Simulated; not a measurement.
# The cost of calculations on C2H6O2Si

C2H6O2Si has 11 atoms, and is taken here with a charge of +1 and with spin multiplicity 2. A run at the PBE0-D4/def2-TZVP level (197 basis functions) needed 4.2 s, on 4 threads of an Arm Neoverse V1, building on an earlier run. Every run below took under ten seconds.

Neighbour distances: Si–O 1.69 Å, C–O 1.41 Å, C–H 1.11 to 1.12 Å. Single points, computed with an electronic-structure code. Settings: def2-TZVP (197 functions); unrestricted; no search from other starts; started from an earlier run. Each one ran with 4 threads of an Arm Neoverse V1.

| Method | Energy (hartree) | Wall time |
| --- | --- | --- |
| PBE-D4 | −519.16934 | 3.1 s |
| r²SCAN-D4 | −519.42495 | 7.0 s |
| PBE0-D4 | −519.19189 | 4.2 s |

No ratio to PBE-D4 is drawn for r²SCAN-D4 or PBE0-D4, because of a start from an earlier run.

The PBE0-D4 run was launched with `dft run in.yaml --threads 4 --pin off --events-out ev --progress --plain --max-ram 3916MiB`.

Times are wall-clock times, each measured once on a host shared with other jobs, which makes it rough. The program was a development build of December 2026, and later builds may differ in speed. Results belong to these settings; their convergence is not shown here.
